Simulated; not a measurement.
# C7H3NS at 3 levels of theory: results, times and hardware

C7H3NS (SMILES C#Cc1ccsc1C#N) has 12 atoms, and is taken here as neutral and with spin multiplicity 1. A run at the CCSD(T)/def2-SVP level (145 basis functions) took 31 s, on 4 threads of an Arm Neoverse V1. Every run below took under a minute.

Neighbour distances: C–S 1.73 to 1.74 Å, C–N 1.18 Å, C–C 1.23 to 1.44 Å, C–H 1.08 to 1.10 Å. Single points, computed with an electronic-structure code. Each one ran with 4 threads of an Arm Neoverse V1.

| Method | Basis | Energy (hartree) | Correlation energy (hartree) | Wall time | Notes |
| --- | --- | --- | --- | --- | --- |
| MP2 | def2-TZVPP (332 functions) | −720.26615 | −1.43781 | 11 s | 13 frozen orbitals |
| CCSD(T) | def2-SVP (145 functions) | −719.59847 | −1.27026 | 31 s | 13 frozen orbitals |

No cost ratio is given, since the runs differ in settings.

Another geometry was used too. Neighbour distances: C–S 1.72 to 1.74 Å, C–N 1.15 Å, C–C 1.20 to 1.42 Å, C–H 1.05 to 1.08 Å. Single point, run with an electronic-structure code. Settings: def2-SVP (145 functions); no search from other starts. r²SCAN-D4 took 8.4 s on 2 threads of an AMD EPYC (Zen 3). Result: energy −720.81860 hartree, HOMO–LUMO gap 3.66 eV.

The CCSD(T)/def2-SVP run was launched with `dft run input.yaml --threads 4 --pin off --max-ram 7830MiB --events-out events.jsonl --progress --plain --runs-dir runs`.

Times are wall-clock times, each measured once on a shared host, where other jobs can slow it. The times of the program are those of a development build of December 2026. Unless noted, its times include a search for a lower state from other starts. Results belong to these settings; their convergence is not shown here.
